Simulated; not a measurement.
# CH8BGeN: results and run times by method

CH8BGeN (SMILES CN[BH][GeH3]) has 12 atoms, and is taken here as neutral and with spin multiplicity 1. A run at the CCSD(T)/def2-TZVPP level (253 basis functions) finished in 2.4 min, on 4 threads of an Intel Xeon Platinum 8259CL (Cascade Lake). Every run below took under five minutes.

Neighbour distances include: B–Ge 2.07 Å, C–N 1.45 Å, B–N 1.38 Å, Ge–H 1.54 Å. Single points, run with an electronic-structure code. Each one ran with 4 threads of an Intel Xeon Platinum 8259CL (Cascade Lake).

| Method | Basis | Energy (hartree) | Correlation energy (hartree) | HOMO–LUMO gap (eV) | Dipole (D) | Wall time | Notes |
| --- | --- | --- | --- | --- | --- | --- | --- |
| PBE-D4 | def2-TZVPP (253 functions) | −2199.10339 | – | 5.25 | 2.97 | 3.8 s | also forces |
| r²SCAN-D4 | def2-TZVPP (253 functions) | −2199.50421 | – | 5.76 | 2.94 | 5.5 s | also forces |
| B3LYP-D4 | def2-TZVPP (253 functions) | −2199.66386 | – | 6.96 | 2.91 | 7.0 s | also forces |
| PBE0-D4 | def2-TZVPP (253 functions) | −2199.17957 | – | 7.35 | – | 4.2 s |  |
| ωB97X-V | def2-TZVPP (253 functions) | −2199.36521 | – | 11.80 | – | 9.5 s |  |
| B2PLYP | def2-TZVPP (253 functions) | −2199.10562 | – | – | – | 9.0 s | 12 frozen orbitals |
| MP2 | def2-QZVPP (500 functions) | −2198.19534 | −1.05665 | – | – | 29 s | 12 frozen orbitals |
| CCSD(T) | def2-TZVPP (253 functions) | −2197.92443 | −0.83369 | – | – | 2.4 min | 12 frozen orbitals |

On like hardware and at like settings, r²SCAN-D4/def2-TZVPP took about 1.5 times as long as PBE-D4/def2-TZVPP, and B3LYP-D4/def2-TZVPP about 1.9 times. No ratio to PBE-D4/def2-TZVPP is drawn for the other higher levels, since the runs differ in settings.

The CCSD(T)/def2-TZVPP run was launched with `dft run in.yaml --threads 4 --pin off --events-out ev --progress --plain --max-ram 10444MiB`.

Times are wall-clock times, each measured once on a shared host, where other jobs can slow it. The program was a development build of December 2026, and later builds may differ in speed. Unless noted, its times include a search for a lower state from other starts. The results hold for the settings shown, and need not be converged.
